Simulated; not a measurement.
How long does r²SCAN take for C2HAlCa?

C2HAlCa has 5 atoms, and is taken here as neutral and with spin multiplicity 3, which need not be its ground state. A run at the r²SCAN-D4/def2-SVP level (75 basis functions) took 6.9 s, on 1 thread of an Arm Neoverse V1. Every run below took under ten seconds.

Neighbour distances include: Ca–Al 2.79 Å, Ca–C 2.40 Å, Al–C 2.43 Å, C–C 1.23 Å. Single points, computed with an electronic-structure code. Settings: unrestricted. Each one ran with 1 thread of an Arm Neoverse V1.

Method     Basis                    Energy (hartree)  Wall time  Notes
r²SCAN-D4  def2-SVP (75 functions)  −996.35579        6.9 s      no search from other starts
HF         STO-3G (33 functions)    −984.17954        1.1 s

No ratio is drawn from the two times, since the runs differ in settings.

The r²SCAN-D4/def2-SVP run was launched with:
    dft run input.yaml --threads 1 --pin off --max-ram 2610MiB --events-out events.jsonl --progress --plain --runs-dir runs

Times are wall-clock times, each measured once on a shared host, where other jobs can slow it. The program was a development build of December 2026, and later builds may differ in speed. Unless noted, its times include a search for a lower state from other starts. Results belong to these settings; their convergence is not shown here.
